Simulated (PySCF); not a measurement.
# How long does PBE0 take for C4H4BF3O?

C4H4BF3O (SMILES CC#CBOC(F)(F)F) has 13 atoms, and is taken here as neutral and with spin multiplicity 1. An NMR calculation at the PBE0/pcSseg-1 level (173 basis functions) finished in 36 s in PySCF, on 1 thread of an Arm Neoverse N1. Every run below took under a minute.

Neighbour distances include: C–F 1.32 to 1.33 Å, C–O 1.35 Å, B–O 1.38 Å, C–C 1.22 to 1.45 Å. NMR calculations, computed with PySCF 2.14.0 (with in-house routines). Settings: pcSseg-1 (173 functions); density fitting. Hardware for each run: 1 thread of an Arm Neoverse N1.
- PBE: 46 s; mean C shielding 91.4 ppm, mean H shielding 28.33 ppm, HOMO–LUMO gap 4.17 eV
- PBE0 (continuum solvent, cyclohexane): 36 s; mean C shielding 96.8 ppm, mean H shielding 28.35 ppm, HOMO–LUMO gap 6.30 eV

No cost ratio is given, since the runs differ in settings.

Times are wall-clock times, each measured once on a host shared with other jobs, which makes it rough. The results hold for the settings shown, and need not be converged.
